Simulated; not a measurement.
Timings for Br2F2: PBE, CCSD(T) and more

Br2F2 (SMILES BrBr.FF) has 4 atoms, and is taken here as neutral and with spin multiplicity 1. A run at the CCSD(T)/def2-TZVPPD level (194 basis functions) took 1.8 min, on 4 threads of an Arm Neoverse V1.

Neighbour distances: Br–Br 2.28 Å, F–F 1.38 Å. No bond of normal length joins F2 and Br2, which come within 3.14 Å. Single points, computed with an electronic-structure code. Hardware for each run: 4 threads of an Arm Neoverse V1.

Method     Basis                        Energy (hartree)  Correlation energy (hartree)  HOMO–LUMO gap (eV)  Wall time  Notes
BLYP-D4    def2-TZVPPD (194 functions)  −5347.96663       –                             –                   1.9 s
PBE-D4     def2-TZVPPD (194 functions)  −5346.96246       –                             –                   1.6 s
B97M-V     def2-TZVPPD (194 functions)  −5346.90465       –                             –                   6.5 s
r²SCAN-D4  def2-TZVPPD (194 functions)  −5347.79170       –                             –                   3.1 s
HF         STO-3G (46 functions)        −5285.30237       –                             –                   0.15 s
B3LYP-D4   def2-TZVPPD (194 functions)  −5347.96548       –                             –                   2.5 s
HSE06-D4   def2-TZVPPD (194 functions)  −5347.12204       –                             –                   2.5 s
PBE0-D4    def2-TZVPPD (194 functions)  −5347.12053       –                             4.57                2.6 s
B2PLYP     def2-TZVPPD (194 functions)  −5347.03403       –                             –                   4.6 s      20 frozen orbitals
MP2        def2-QZVPPD (328 functions)  −5345.44771       −1.75185                      –                   12 s       20 frozen orbitals
CCSD(T)    def2-TZVPPD (194 functions)  −5344.71424       −1.12496                      –                   1.8 min    20 frozen orbitals

On like hardware and at like settings, PBE0-D4/def2-TZVPPD took about 1.6 times as long as PBE-D4/def2-TZVPPD, B2PLYP/def2-TZVPPD about 2.8 times and CCSD(T)/def2-TZVPPD about 69 times. No ratio to PBE-D4/def2-TZVPPD is drawn for MP2/def2-QZVPPD, since the runs differ in settings.

The CCSD(T)/def2-TZVPPD run was launched with:
    dft run in.yaml --threads 4 --pin off --events-out ev --progress --plain --max-ram 9574MiB

Times are wall-clock times, each measured once on a host shared with other jobs, which makes it rough. The program was a development build of December 2026, and later builds may differ in speed. Unless noted, its times include a search for a lower state from other starts. The results hold for the settings shown, and need not be converged.
